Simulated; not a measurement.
# How long does CCSD(T) take for C3H4BBrN2?

C3H4BBrN2 (SMILES Bn1cnc(Br)c1) has 11 atoms, and is taken here as neutral and with spin multiplicity 1. A run at the CCSD(T)/def2-SVP level (136 basis functions) took 57 s, on 2 threads of an Arm Neoverse V2. Every run below took under a minute.

Neighbour distances include: C–Br 1.88 Å, C–N 1.30 to 1.40 Å, C–C 1.37 Å, B–N 1.43 Å. Single points, computed with an electronic-structure code. Each one ran with 2 threads of an Arm Neoverse V2.

| Method | Basis | Energy (hartree) | Correlation energy (hartree) | Wall time | Notes |
| --- | --- | --- | --- | --- | --- |
| MP2 | def2-TZVPP (290 functions) | −2823.26905 | −1.24096 | 18 s | 15 frozen orbitals |
| CCSD(T) | def2-SVP (136 functions) | −2822.52535 | −1.09341 | 57 s | 15 frozen orbitals |

No ratio is drawn from the two times, since the runs differ in settings.

Another geometry was used too. Neighbour distances include: C–Br 1.87 Å, C–N 1.29 to 1.38 Å, C–C 1.36 Å, B–N 1.42 Å. Single point, computed with an electronic-structure code. Settings: def2-SVP (136 functions); no search from other starts. r²SCAN-D4 took 3.9 s on 2 threads of an Arm Neoverse V2. Result: energy −2824.58989 hartree, HOMO–LUMO gap 3.52 eV.

The CCSD(T)/def2-SVP run was launched with `dft run input.yaml --threads 2 --pin off --max-ram 5220MiB --events-out events.jsonl --progress --plain --runs-dir runs`.

Each time is the wall time of a single run on a host shared with other jobs, which makes it rough. The program was a development build of December 2026, and later builds may differ in speed. Unless noted, its times include a search for a lower state from other starts. The results hold for the settings shown, and need not be converged.
